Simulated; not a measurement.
# The cost of calculations on Ga63O96

The system is a supercell of composition Ga63O96 with a charge of −1 per cell. A run at the HSE06 level (159 atoms, 1×1×1 shifted k mesh) took 4.9 min, on one NVIDIA GB200 GPU and 8 threads of an Arm Neoverse V2. Every run below took under ten minutes.

Cell: 159 atoms, edges of 12.456, 12.333 and 11.754 Å, angles of 90°, 103.7° and 90°, 11.03 Å³ per atom. Single points with forces, computed with an electronic-structure code. Settings: a 1×1×1 k mesh; spin-polarised; total moment held. Each run used one NVIDIA H100 GPU and 4 threads of an AMD EPYC 7R13 (Zen 3).

| Method | Basis | Gap (eV) | Largest force (eV/Å) | Net moment (μB) | Wall time | Notes |
| --- | --- | --- | --- | --- | --- | --- |
| PBE | PAW (an earlier set), 420 eV | 0.12 | 0.013 | 2.00 | 8.9 s | started from an earlier run |
| r²SCAN | PAW (an earlier set), 500 eV | 0.21 | 0.412 | 2.00 | 11 s |  |

No ratio is drawn from the two times, since the runs differ in settings.

Another structure of this composition: 159 atoms, edges of 12.277, 12.189 and 11.621 Å, angles of 90°, 103.7° and 90°, 10.63 Å³ per atom. Single point with forces, populations and analysis of states, computed with an electronic-structure code. Settings: plane waves to 420 eV with PAW; a 1×1×1 shifted k mesh; spin-polarised; symmetry off. HSE06 took 4.9 min on one NVIDIA GB200 GPU and 8 threads of an Arm Neoverse V2. Result: gap 0.77 eV, largest force 1.492 eV/Å, net moment 2.00 μB.

The forces show that the atoms are well away from equilibrium.

The HSE06 run was launched with `dft run in.yaml --threads 8 --pin off --max-ram 118750MiB --runs-dir r --events-out ev --progress --plain --backend cuda --devices 0, --max-vram 170GiB`.

Times are wall-clock times, each measured once on a shared host, where other jobs can slow it. Other jobs may have used the GPU too. The times of the program are those of a development build of December 2026. With spin, its times can include a search for a lower state. Gaps lie between the cell's highest filled and lowest empty level on the k mesh. The results hold for the settings shown, and need not be converged.
